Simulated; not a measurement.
# CCo at 9 levels of theory: results, times and hardware

CCo has 2 atoms, and is taken here with a charge of +1 and with spin multiplicity 1. A run at the B2PLYP/def2-QZVPP level (157 basis functions) finished in 42 s, on one NVIDIA H100 GPU and 2 threads of an AMD EPYC 7R13 (Zen 3). Every run below took under five minutes.

Neighbour distances: Co–C 1.62 Å. Single points, computed with an electronic-structure code. Settings: unrestricted.

| Method | Basis | Energy (hartree) | Correlation energy (hartree) | Wall time | Hardware | Notes |
| --- | --- | --- | --- | --- | --- | --- |
| PBE | def2-SVP (45 functions) | −1419.91088 | – | 26 s | 1 thread, Arm Neoverse N1 |  |
| r²SCAN | def2-SVP (45 functions) | −1420.13985 | – | 89 s | 1 thread, Arm Neoverse N1 |  |
| HF | def2-SVP (45 functions) | −1418.59585 | – | 13 s | 1 thread, Arm Neoverse N1 |  |
| B3LYP | def2-SVP (45 functions) | −1420.20290 | – | 24 s | 1 thread, Arm Neoverse N1 |  |
| PBE0 | def2-SVP (45 functions) | −1419.87986 | – | 30 s | 1 thread, Arm Neoverse N1 |  |
| ωB97M-V | def2-SVP (45 functions) | −1420.07042 | – | 2.8 min | 1 thread, Arm Neoverse N1 |  |
| B2PLYP | def2-SVP (45 functions) | −1419.80374 | – | 49 s | 1 thread, Arm Neoverse N1 | 10 frozen orbitals |
| B2PLYP | def2-QZVPP (157 functions) | −1420.11913 | – | 42 s | 1 × NVIDIA H100 + 2 threads, AMD EPYC 7R13 (Zen 3) | 10 frozen orbitals |
| MP2 | def2-mTZVP (52 functions) | −1419.04233 | −0.22429 | 17 s | 1 thread, Arm Neoverse N1 | 10 frozen orbitals; density fitting; also forces |
| RPA@PBE | def2-SVP (45 functions) | −1419.04092 | −0.75683 | 25 s | 1 thread, Arm Neoverse N1 | 10 frozen orbitals |

No ratio to PBE/def2-SVP is drawn for the higher levels, because of different hardware or settings or searches for a lower state. ⟨S²⟩ of the unrestricted determinant reaches 2.70, against 0.00 for a pure spin state.

The B2PLYP/def2-QZVPP run was launched with `dft run in.yaml --threads 2 --pin off --events-out ev --progress --plain --max-ram 24576MiB --backend cuda --devices 0, --max-vram 18GiB`.

Each time is the wall time of a single run on a shared host, where other jobs can slow it. Other jobs may have used the GPU too. The program was a development build of December 2026, and later builds may differ in speed. Unless noted, its times include a search for a lower state from other starts. The results hold for the settings shown, and need not be converged.
